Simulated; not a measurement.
# What HF and r²SCAN cost for MgB3H3O

MgB3H3O has 8 atoms, and is taken here as neutral and with spin multiplicity 1. A run at the r²SCAN-D4/def2-SVP level (89 basis functions) took 2.7 s, on 1 thread of an Arm Neoverse V1. Every run below took under ten seconds.

Neighbour distances include: Mg–O 2.21 Å, Mg–B 2.21 to 2.56 Å, B–O 1.22 Å, B–B 1.51 to 1.61 Å. Single points, computed with an electronic-structure code. Each one ran with 1 thread of an Arm Neoverse V1.
- r²SCAN-D4 (def2-SVP, 89 functions; no search from other starts): 2.7 s; energy −351.32971 hartree
- HF (STO-3G, 32 functions): 0.18 s; energy −345.77979 hartree

No cost ratio is given, since the runs differ in settings.

The r²SCAN-D4/def2-SVP run was launched with `dft run input.yaml --threads 1 --pin off --max-ram 2610MiB --events-out events.jsonl --progress --plain --runs-dir runs`.

Times are wall-clock times, each measured once on a shared host, where other jobs can slow it. The times of the program are those of a development build of December 2026. Unless noted, its times include a search for a lower state from other starts. Results belong to these settings; their convergence is not shown here.
